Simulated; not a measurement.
# What HF and r²SCAN cost for C2H10NSbSi

C2H10NSbSi (SMILES C[SiH2][N](C)[SbH2]) has 15 atoms, and is taken here as neutral and with spin multiplicity 1. A run at the r²SCAN-D4/def2-SVP level (136 basis functions) took 3.9 s, on 2 threads of an Arm Neoverse V2. Every run below took under ten seconds.

Neighbour distances include: Sb–N 2.05 Å, Si–N 1.72 Å, Si–C 1.89 Å, C–N 1.44 Å. Single points, computed with an electronic-structure code. Each one ran with 2 threads of an Arm Neoverse V2.

| Method | Basis | Energy (hartree) | HOMO–LUMO gap (eV) | Wall time | Notes |
| --- | --- | --- | --- | --- | --- |
| r²SCAN-D4 | def2-SVP (136 functions) | −666.50290 | 3.96 | 3.9 s | no search from other starts; core potential |
| HF | STO-3G (61 functions) | −6671.36159 | – | 0.50 s |  |

No cost ratio is given, since the runs differ in settings.

The r²SCAN-D4/def2-SVP run was launched with `dft run input.yaml --threads 2 --pin off --max-ram 6090MiB --events-out events.jsonl --progress --plain --runs-dir runs`.

Each time is the wall time of a single run on a shared host, where other jobs can slow it. The times of the program are those of a development build of December 2026. Unless noted, its times include a search for a lower state from other starts. The results hold for the settings shown, and need not be converged.
